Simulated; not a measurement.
The cost of calculations on InGa15As15P

The system is an interface cell of composition InGa15As15P. A run at the HSE06 level (32 atoms, 4×4×1 k mesh) took 73 s, on one NVIDIA GB300 GPU and 8 threads of an Arm Neoverse V2. Every run below took under five minutes.

Cell: 32 atoms, edges of 4.002, 4.002 and 45.429 Å, angles of 90°. Single point with forces, populations and analysis of states, computed with an electronic-structure code. Settings: plane waves to 420 eV with PAW; a 4×4×1 k mesh; no spin polarisation. HSE06 took 73 s on one NVIDIA GB300 GPU and 8 threads of an Arm Neoverse V2. Result: gap 1.37 eV, largest force 0.026 eV/Å.

Another structure of this composition, at the start: 32 atoms, edges of 4.002, 4.002 and 45.471 Å, angles of 90°. Relaxation of the atoms and part of the cell, computed with an electronic-structure code. Further output: populations. Settings: plane waves to 420 eV with PAW; a 6×6×1 k mesh; no spin polarisation. PBEsol took 22 s on one NVIDIA GB300 GPU and 8 threads of an Arm Neoverse V2. Result: gap 0.40 eV.

The HSE06 run was launched with:
    dft run in.yaml --threads 8 --pin off --max-ram 118750MiB --runs-dir r --events-out ev --progress --plain --backend cuda --devices 0,

Each time is the wall time of a single run on a shared host, where other jobs can slow it. Other jobs may have used the GPU too. The times of the program are those of a development build of December 2026. Gaps lie between the cell's highest filled and lowest empty level on the k mesh. The results hold for the settings shown, and need not be converged.
